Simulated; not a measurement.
# The cost of calculations on MgSi2H6

MgSi2H6 (SMILES [MgH2-][SiH+][SiH3]) has 9 atoms, and is taken here as neutral and with spin multiplicity 1. A run at the r²SCAN-D4/def2-SVP level (84 basis functions) took 2.5 s, on 1 thread of an Arm Neoverse V2. Every run below took under ten seconds.

Neighbour distances: Si–Si 2.34 Å, Mg–Si 2.71 Å, Si–H 1.47 to 1.51 Å, Mg–H 1.62 to 1.66 Å. Single points, computed with an electronic-structure code. Each run used 1 thread of an Arm Neoverse V2.
- r²SCAN-D4 (def2-SVP, 84 functions; no search from other starts): 2.5 s; energy −782.20474 hartree
- HF (STO-3G, 33 functions): 0.14 s; energy −771.67138 hartree

No cost ratio is given, since the runs differ in settings.

The r²SCAN-D4/def2-SVP run was launched with `dft run input.yaml --threads 1 --pin off --max-ram 2610MiB --events-out events.jsonl --progress --plain --runs-dir runs`.

Each time is the wall time of a single run on a shared host, where other jobs can slow it. The program was a development build of December 2026, and later builds may differ in speed. Unless noted, its times include a search for a lower state from other starts. Results belong to these settings; their convergence is not shown here.
